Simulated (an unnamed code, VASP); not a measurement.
The cost of calculations on Si12F2

The system is a slab of composition Si12F2. A run at the HSE06 level (14 atoms, 4×4×1 k mesh) finished in 22 min in VASP, with 4 MPI ranks on an Intel Xeon Platinum 8375C (Ice Lake).

Cell: 14 atoms, edges of 3.842, 3.842 and 31.967 Å, angles of 90°, 90° and 120°. Single points with forces and stress, run with VASP 6.6.1. Settings: no spin polarisation.

Method  Basis                k mesh  Gap (eV)  Largest force (eV/Å)  Wall time  Hardware                                           Notes
PBEsol  PAW (F, Si), 520 eV  6×6×1   0.61      0.269                 11 min     1 MPI rank, Intel Xeon
r²SCAN  PAW (F, Si), 580 eV  4×4×1   0.95      0.031                 21 min     1 MPI rank, Intel Xeon
HSE06   PAW (F, Si), 520 eV  4×4×1   1.39      0.117                 22 min     4 MPI ranks, Intel Xeon Platinum 8375C (Ice Lake)  PRECFOCK = Fast; also fields on a grid

No ratio to PBEsol is drawn for r²SCAN or HSE06, since the runs differ in hardware or settings. The times of r²SCAN and HSE06 include a first step with PBE, which took 4.9 min and 2.3 min.

The cell is the same as above. Single points with forces, populations and analysis of states, computed with the unnamed code. Settings: a 4×4×1 k mesh; no spin polarisation. Each one ran with one NVIDIA GB300 GPU and 8 threads of an Arm Neoverse V2.

Method  Basis        Gap (eV)  Largest force (eV/Å)
r²SCAN  PAW, 500 eV  0.94      0.255
HSE06   PAW, 420 eV  1.37      0.363

Each step of the HSE06 (VASP) run was launched with:
    mpirun -np 4 vasp_std > vasp.out

Each time is the wall time of a single run on a host shared with other jobs, which makes it rough. The unnamed code was a development build of December 2026. Gaps lie between the cell's highest filled and lowest empty level on the k mesh. The results hold for the settings shown, and need not be converged.
